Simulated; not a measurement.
# Cu2S at 12 levels of theory: results, times and hardware

Cu2S has 3 atoms, and is taken here with a charge of +1 and with spin multiplicity 2. A run at the CCSD(T)/def2-TZVPP level (170 basis functions) took 18 s, on 4 threads of an Arm Neoverse V1, building on an earlier run. Every run below took under five minutes.

Neighbour distances: Cu–Cu 3.22 Å, Cu–S 2.13 Å. Single points, run with an electronic-structure code. Settings: unrestricted. Each run used 4 threads of an Arm Neoverse V1.

| Method | Basis | Energy (hartree) | Correlation energy (hartree) | Wall time | Notes |
| --- | --- | --- | --- | --- | --- |
| BLYP-D4 | def2-TZVP (127 functions) | −3679.22960 | – | 2.1 s | no search from other starts; started from an earlier run |
| PBE-D4 | def2-TZVP (127 functions) | −3678.37071 | – | 1.9 s | no search from other starts; started from an earlier run |
| B97M-V | def2-TZVP (127 functions) | −3678.23049 | – | 8.0 s | no search from other starts; started from an earlier run |
| r²SCAN-D4 | def2-TZVP (127 functions) | −3678.96409 | – | 5.5 s | no search from other starts; started from an earlier run; also forces |
| HF | STO-3G (45 functions) | −3633.93440 | – | 2.6 s | no search from other starts |
| B3LYP-D4 | def2-TZVP (127 functions) | −3679.13455 | – | 2.9 s | no search from other starts; started from an earlier run |
| HSE06-D4 | def2-TZVP (127 functions) | −3678.37969 | – | 3.0 s | no search from other starts; started from an earlier run |
| ωB97M-V | def2-TZVP (127 functions) | −3678.81739 | – | 9.5 s | no search from other starts; started from an earlier run |
| B2GP-PLYP | STO-3G (45 functions) | −3636.00015 | – | 1.7 min | 15 frozen orbitals |
| MP2 | def2-TZVP (127 functions) | −3676.20104 | −0.96979 | 1.8 s | 23 frozen orbitals; no search from other starts; started from an earlier run |
| RPA@PBE | def2-TZVP (127 functions) | −3676.39242 | −1.29376 | 2.8 s | 23 frozen orbitals; no search from other starts; started from an earlier run |
| CCSD(T) | def2-TZVPP (170 functions) | −3676.29190 | −1.05915 | 18 s | 23 frozen orbitals; no search from other starts; started from an earlier run |

No ratio to PBE-D4/def2-TZVP is drawn for the higher levels, because of different settings or a start from an earlier run. ⟨S²⟩ of the unrestricted determinant reaches 3.05, against 0.75 for a pure spin state.

The CCSD(T)/def2-TZVPP run was launched with `dft run in.yaml --threads 4 --pin off --events-out ev --progress --plain --max-ram 3916MiB`.

Times are wall-clock times, each measured once on a shared host, where other jobs can slow it. The times of the program are those of a development build of December 2026. Unless noted, its times include a search for a lower state from other starts. The results hold for the settings shown, and need not be converged.
